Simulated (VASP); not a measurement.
# The cost of calculations on LiF

The system is a periodic cell of composition LiF. A run at the r²SCAN level (2 atoms, 3×3×3 k mesh) needed 2.2 min in VASP, with 1 MPI rank on an Intel Xeon. Every run below took under five minutes.

Cell: 2 atoms, edges of 2.850 Å, angles of 60°, 8.18 Å³ per atom. Single points with forces, stress and populations, computed with VASP 6.6.1. Settings: a 3×3×3 k mesh; noncollinear spin.

| Method | Basis | Gap (eV) | Pressure (GPa) | Largest force (eV/Å) | Wall time | Hardware |
| --- | --- | --- | --- | --- | --- | --- |
| PBE | PAW (F, Li_sv), 750 eV | 9.05 | 1.7 | 0.038 | 32 s | 1 MPI rank, Intel Xeon Platinum 8259CL (Cascade Lake) |
| r²SCAN | PAW (F, Li_sv), 830 eV | 10.23 | −2.2 | 0.034 | 2.2 min | 1 MPI rank, Intel Xeon |

No cost ratio is given, since the runs differ in hardware and settings. The time of r²SCAN includes a first step with PBE, which took 28 s.

Each step of the r²SCAN run was launched with `mpirun -np 1 vasp_ncl > vasp.out`.

Times are wall-clock times, each measured once on a host shared with other jobs, which makes it rough. Gaps are read on the k mesh, which can miss the band edges. The 3×3×3 mesh is coarse, and a denser one would cost more. Results belong to these settings; their convergence is not shown here.
